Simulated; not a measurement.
# How long does CCSD(T) take for CH5BSi2?

CH5BSi2 (SMILES C[Si]1=[SiH]B1) has 9 atoms, and is taken here as neutral and with spin multiplicity 1. A run at the CCSD(T)/def2-TZVPP level (216 basis functions) finished in 76 s, on 2 threads of an Arm Neoverse V1.

Neighbour distances include: Si–Si 2.12 Å, Si–C 1.87 Å, B–Si 1.92 Å, Si–H 1.49 Å. Single points, run with an electronic-structure code. Settings: def2-TZVPP (216 functions). Each one ran with 2 threads of an Arm Neoverse V1.
- PBE-D4: 3.2 s; energy −644.52220 hartree
- r²SCAN-D4: 7.0 s; energy −644.81577 hartree
- B3LYP-D4: 3.7 s; energy −644.96455 hartree
- PBE0-D4: 4.2 s; energy −644.58605 hartree, HOMO–LUMO gap 5.33 eV
- ωB97M-V: 14 s; energy −644.81938 hartree
- CCSD(T) (12 frozen orbitals): 76 s; energy −643.84849 hartree, correlation energy −0.57992 hartree

At the same numerical settings on the same kind of machine, r²SCAN-D4 took about 2.2 times as long as PBE-D4, ωB97M-V about 4.2 times and CCSD(T) about 24 times.

The CCSD(T) run was launched with `dft run in.yaml --threads 2 --pin off --events-out ev --progress --plain --max-ram 4352MiB`.

Each time is the wall time of a single run on a host shared with other jobs, which makes it rough. The program was a development build of December 2026, and later builds may differ in speed. Unless noted, its times include a search for a lower state from other starts. The results hold for the settings shown, and need not be converged.
